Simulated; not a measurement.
# The cost of calculations on Cu6Pb5Sn

The system is a crystal of composition Cu6Pb5Sn. A relaxation of cell and atoms at the r²SCAN level (12 atoms, 6×6×6 k mesh) needed 5.5 min, on 2 threads of an Intel Xeon Platinum 8488C (Sapphire Rapids). Every run below took under ten minutes.

Starting cell: 12 atoms, space group R32, edges of 6.671 Å, angles of 67.7°, 20.35 Å³ per atom. Relaxation of cell and atoms, computed with an electronic-structure code. Settings: plane waves to 500 eV with PAW; a 6×6×6 k mesh; no spin polarisation. r²SCAN took 5.5 min on 2 threads of an Intel Xeon Platinum 8488C (Sapphire Rapids). Result: relaxed volume 20.35 Å³/atom, no gap.

Starting cell: 12 atoms, space group R32, edges of 6.619 Å, angles of 67.8°, 19.93 Å³ per atom. Relaxation of cell and atoms, run with an electronic-structure code. Settings: plane waves to 420 eV with PAW; a 6×6×6 k mesh; no spin polarisation. PBEsol took 8.5 min on 2 threads of an Intel Xeon at 2.5 GHz (Skylake/Cascade Lake). Result: relaxed volume 19.92 Å³/atom, no gap.

The r²SCAN run was launched with `dft run input.yaml --threads 2 --pin off --max-ram 5120MiB --backend cpu --events-out ev --progress --plain --runs-dir out`.

Each time is the wall time of a single run on a host shared with other jobs, which makes it rough. The times of the program are those of a development build of December 2026. The results hold for the settings shown, and need not be converged.
